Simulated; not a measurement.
# How long does PBE0 take for Ga2Al2As4?

Ga2Al2As4 has 8 atoms, and is taken here with a charge of +1 and with spin multiplicity 2. A run at the PBE0-D4/def2-SVP level (228 basis functions) took 68 s, on 4 threads of an Intel Xeon at 2.5 GHz. Every run below took under five minutes.

Neighbour distances include: As–As 2.59 to 2.60 Å, Ga–As 2.66 to 2.94 Å, Al–As 2.32 to 2.77 Å, Ga–Al 2.81 Å. Single points, computed with an electronic-structure code. Settings: def2-SVP (228 functions); unrestricted; no search from other starts. Hardware for each run: 4 threads of an Intel Xeon at 2.5 GHz.
- LDA (started from an earlier run): 15 s; energy −13255.04023 hartree
- PBE-D4 (started from an earlier run): 23 s; energy −13274.13801 hartree
- PBE0-D4: 68 s; energy −13274.48554 hartree

No ratio to PBE-D4 is drawn for PBE0-D4, since the runs differ in settings.

The PBE0-D4 run was launched with `dft run in.yaml --threads 4 --pin off --events-out ev --progress --plain --max-ram 6963MiB`.

Times are wall-clock times, each measured once on a host shared with other jobs, which makes it rough. The program was a development build of December 2026, and later builds may differ in speed. Results belong to these settings; their convergence is not shown here.
